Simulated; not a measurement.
# C2H5KSi at 2 levels of theory: results, times and hardware

C2H5KSi (SMILES C=[Si](C)[K]) has 9 atoms, and is taken here as neutral and with spin multiplicity 1. A run at the r²SCAN-D4/def2-SVP level (95 basis functions) took 2.3 s, on 2 threads of an Arm Neoverse V1. Every run below took under ten seconds.

Neighbour distances: K–Si 3.03 Å, Si–C 1.76 to 1.92 Å, C–H 1.08 to 1.09 Å. Single points, computed with an electronic-structure code. Hardware for each run: 2 threads of an Arm Neoverse V1.
- r²SCAN-D4 (def2-SVP, 95 functions; no search from other starts): 2.3 s; energy −968.25072 hartree
- HF (STO-3G, 37 functions): 0.16 s; energy −956.32196 hartree

No ratio is drawn from the two times, since the runs differ in settings.

The r²SCAN-D4/def2-SVP run was launched with `dft run input.yaml --threads 2 --pin off --max-ram 4350MiB --events-out events.jsonl --progress --plain --runs-dir runs`.

Times are wall-clock times, each measured once on a host shared with other jobs, which makes it rough. The times of the program are those of a development build of December 2026. Unless noted, its times include a search for a lower state from other starts. The results hold for the settings shown, and need not be converged.
